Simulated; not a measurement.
# CH6AlAsO: results and run times by method

CH6AlAsO has 10 atoms, and is taken here as neutral and with spin multiplicity 1. A run at the CCSD(T)/def2-TZVPP level (236 basis functions) needed 66 s, on 8 threads of an Arm Neoverse V1.

Neighbour distances include: Al–As 2.43 Å, Al–O 1.70 Å, Al–C 1.95 Å, As–H 1.52 Å. The geometry need not be a minimum. Single points, computed with an electronic-structure code. Each one ran with 8 threads of an Arm Neoverse V1.

| Method | Basis | Energy (hartree) | Correlation energy (hartree) | HOMO–LUMO gap (eV) | Wall time | Notes |
| --- | --- | --- | --- | --- | --- | --- |
| BLYP-D4 | def2-TZVPP (236 functions) | −2595.40914 | – | – | 1.1 s |  |
| PBE-D4 | def2-TZVPP (236 functions) | −2594.77511 | – | – | 1.1 s |  |
| B97M-V | def2-TZVPP (236 functions) | −2594.89101 | – | – | 4.3 s |  |
| r²SCAN-D4 | def2-TZVPP (236 functions) | −2595.28934 | – | – | 2.2 s |  |
| B3LYP-D4 | def2-TZVPP (236 functions) | −2595.46878 | – | – | 1.4 s |  |
| PBE0-D4 | def2-TZVPP (236 functions) | −2594.87172 | – | 6.51 | 1.6 s |  |
| ωB97M-V | def2-TZVPP (236 functions) | −2595.18780 | – | – | 4.4 s |  |
| B2PLYP | def2-TZVPP (236 functions) | −2594.80726 | – | – | 2.6 s | 16 frozen orbitals |
| MP2 | def2-QZVPP (453 functions) | −2593.63542 | −1.09559 | – | 10 s | 16 frozen orbitals |
| RPA@PBE | def2-TZVPP (236 functions) | −2593.67840 | −1.25257 | – | 3.3 s | 16 frozen orbitals |
| CCSD(T) | def2-TZVPP (236 functions) | −2593.31842 | −0.83668 | – | 66 s | 16 frozen orbitals |

On like hardware and at like settings, B2PLYP/def2-TZVPP took about 2.4 times as long as PBE-D4/def2-TZVPP, RPA@PBE/def2-TZVPP about 3.0 times and CCSD(T)/def2-TZVPP about 60 times. No ratio to PBE-D4/def2-TZVPP is drawn for MP2/def2-QZVPP, since the runs differ in settings.

The CCSD(T)/def2-TZVPP run was launched with `dft run in.yaml --threads 8 --pin off --events-out ev --progress --plain --max-ram 19148MiB`.

Each time is the wall time of a single run on a shared host, where other jobs can slow it. The program was a development build of December 2026, and later builds may differ in speed. Unless noted, its times include a search for a lower state from other starts. The results hold for the settings shown, and need not be converged.
